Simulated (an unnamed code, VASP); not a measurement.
# Timings for HfO2: r²SCAN

The system is a crystal of composition HfO2. A relaxation of cell and atoms at the r²SCAN level (12 atoms, 4×4×4 k mesh) needed 9.1 min in the unnamed code, on 2 threads of a virtual AMD Turin (Zen 5).

Starting cell: 12 atoms, space group C222_1, edges of 6.325, 10.336 and 6.338 Å, angles of 90°, 119.9° and 90°, 29.92 Å³ per atom. Relaxation of cell and atoms, computed with the unnamed code. Settings: plane waves to 500 eV with PAW; a 4×4×4 k mesh; no spin polarisation. r²SCAN took 9.1 min on 2 threads of a virtual AMD Turin (Zen 5). Result: relaxed volume 30.02 Å³/atom, gap 5.13 eV.

Another cell: 15 atoms, edges of 6.724, 5.711 and 5.714 Å, angles of 94.3°, 102.3° and 77.7°, 13.96 Å³ per atom. Single point with forces, stress and fields on a grid, run with VASP 6.6.1. Settings: plane waves to 520 eV with PAW (Hf_pv, O); a 4×4×4 k mesh; no spin polarisation; PBE with 1 MPI rank on an Intel Xeon 6975P-C (Granite Rapids). Result: gap 3.98 eV, pressure −2.3 GPa, largest force 0.145 eV/Å.

The r²SCAN run was launched with `dft run input.yaml --threads 2 --pin off --max-ram 5120MiB --backend cpu --events-out ev --progress --plain --runs-dir out`.

Times are wall-clock times, each measured once on a shared host, where other jobs can slow it. The unnamed code was a development build of December 2026, and later builds may differ in speed. Gaps are read on the k mesh, which can miss the band edges. Results belong to these settings; their convergence is not shown here.
